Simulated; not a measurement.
# Timings for C3H8BGaO: PBE, CCSD(T) and more

C3H8BGaO has 14 atoms, and is taken here with a charge of +1 and with spin multiplicity 2. A run at the CCSD(T)/def2-TZVPP level (315 basis functions) took 39 s, on one NVIDIA H100 GPU and 2 threads of an AMD EPYC 7R13 (Zen 3). Every run below took under a minute.

Neighbour distances include: Ga–B 2.13 Å, C–O 1.14 Å, C–C 1.52 Å, B–C 1.48 to 1.62 Å. Single points, computed with an electronic-structure code. Settings: unrestricted. Each one ran with one NVIDIA H100 GPU and 2 threads of an AMD EPYC 7R13 (Zen 3).

| Method | Basis | Energy (hartree) | Correlation energy (hartree) | Wall time | Notes |
| --- | --- | --- | --- | --- | --- |
| PBE-D4 | def2-TZVPP (315 functions) | −2143.24493 | – | 4.6 s |  |
| r²SCAN-D4 | def2-TZVPP (315 functions) | −2143.67463 | – | 6.0 s |  |
| B3LYP-D4 | def2-TZVPP (315 functions) | −2143.88326 | – | 4.7 s |  |
| PBE0-D4 | def2-TZVPP (315 functions) | −2143.29565 | – | 4.2 s |  |
| ωB97M-V | def2-TZVPP (315 functions) | −2143.59314 | – | 8.0 s |  |
| B2PLYP | def2-TZVPP (315 functions) | −2143.24997 | – | 11 s | 14 frozen orbitals |
| MP2 | def2-QZVPP (614 functions) | −2142.21466 | −1.34641 | 11 s | 14 frozen orbitals |
| CCSD(T) | def2-TZVPP (315 functions) | −2141.95144 | −1.13411 | 39 s | 14 frozen orbitals |

No ratio to PBE-D4/def2-TZVPP is drawn for the higher levels, because of different settings or searches for a lower state.

The CCSD(T)/def2-TZVPP run was launched with `dft run in.yaml --threads 2 --pin off --events-out ev --progress --plain --max-ram 32768MiB --backend cuda --devices 0, --max-vram 18GiB`.

Each time is the wall time of a single run on a shared host, where other jobs can slow it. Other jobs may have used the GPU too. The program was a development build of December 2026, and later builds may differ in speed. Unless noted, its times include a search for a lower state from other starts. Results belong to these settings; their convergence is not shown here.
